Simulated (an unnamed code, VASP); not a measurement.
# The cost of calculations on Sn2Ge10

The system is an interface cell of composition Sn2Ge10. A run at the HSE06 level (12 atoms, 4×3×1 k mesh) took 78 s in the unnamed code, on one NVIDIA H100 GPU and 2 threads of an AMD EPYC 7R13 (Zen 3).

Cell: 12 atoms, edges of 4.624, 6.540 and 11.308 Å, angles of 90°. Single point with forces, populations, fields on a grid and analysis of states, computed with the unnamed code. Settings: plane waves to 420 eV with PAW; a 4×3×1 k mesh; no spin polarisation. HSE06 took 78 s on one NVIDIA H100 GPU and 2 threads of an AMD EPYC 7R13 (Zen 3). Result: no gap, largest force 0.455 eV/Å.

The cell is the same as above. Single point with forces and stress, run with VASP 6.6.1. Settings: plane waves to 410 eV with PAW (Ge_d, Sn_d); a 6×4×2 k mesh; no spin polarisation; PBEsol. Result: no gap, largest force 0.017 eV/Å.

The HSE06 run was launched with `dft run in.yaml --threads 2 --pin off --max-ram 30400MiB --runs-dir r --events-out ev --progress --plain --backend cuda --devices 0, --max-vram 18GiB`.

Each time is the wall time of a single run on a host shared with other jobs, which makes it rough. Other jobs may have used the GPU too. The unnamed code was a development build of December 2026, and later builds may differ in speed. The 4×3×1 mesh is coarse, and a denser one would cost more. The results hold for the settings shown, and need not be converged.
